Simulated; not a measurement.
# Si3H4: results and run times by method

Si3H4 (SMILES [SiH][SiH]=[SiH2]) has 7 atoms, and is taken here as neutral and with spin multiplicity 3, which need not be its ground state. A run at the r²SCAN-D4/def2-SVP level (74 basis functions) took 3.3 s, on 2 threads of an Arm Neoverse V1. Every run below took under ten seconds.

Neighbour distances: Si–Si 2.23 to 2.27 Å, Si–H 1.48 to 1.51 Å. Single points, run with an electronic-structure code. Settings: unrestricted. Each one ran with 2 threads of an Arm Neoverse V1.

| Method | Basis | Energy (hartree) | Wall time | Notes |
| --- | --- | --- | --- | --- |
| r²SCAN-D4 | def2-SVP (74 functions) | −870.38105 | 3.3 s | no search from other starts |
| HF | STO-3G (31 functions) | −858.97012 | 0.40 s |  |

No cost ratio is given, since the runs differ in settings.

The r²SCAN-D4/def2-SVP run was launched with `dft run input.yaml --threads 2 --pin off --max-ram 4350MiB --events-out events.jsonl --progress --plain --runs-dir runs`.

Times are wall-clock times, each measured once on a shared host, where other jobs can slow it. The times of the program are those of a development build of December 2026. Unless noted, its times include a search for a lower state from other starts. The results hold for the settings shown, and need not be converged.
